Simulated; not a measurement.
# The cost of calculations on C2HFSn

C2HFSn (SMILES FC#[C][SnH]) has 5 atoms, and is taken here as neutral and with spin multiplicity 1. A run at the r²SCAN-D4/def2-SVP level (73 basis functions) took 4.2 s, on 1 thread of an AMD EPYC (Zen 3).

Neighbour distances: Sn–C 2.16 Å, C–F 1.29 Å, C–C 1.21 Å, Sn–H 1.83 Å. Single points, computed with an electronic-structure code. Hardware for each run: 1 thread of an AMD EPYC (Zen 3).
- r²SCAN-D4 (def2-SVP, 73 functions; no search from other starts; core potential): 4.2 s; energy −390.68185 hartree, HOMO–LUMO gap 2.36 eV
- HF (STO-3G, 43 functions): 1.6 s; energy −6136.58792 hartree

No ratio is drawn from the two times, since the runs differ in settings.

The r²SCAN-D4/def2-SVP run was launched with `dft run input.yaml --threads 1 --pin off --max-ram 2610MiB --events-out events.jsonl --progress --plain --runs-dir runs`.

Each time is the wall time of a single run on a shared host, where other jobs can slow it. The program was a development build of December 2026, and later builds may differ in speed. Unless noted, its times include a search for a lower state from other starts. Results belong to these settings; their convergence is not shown here.
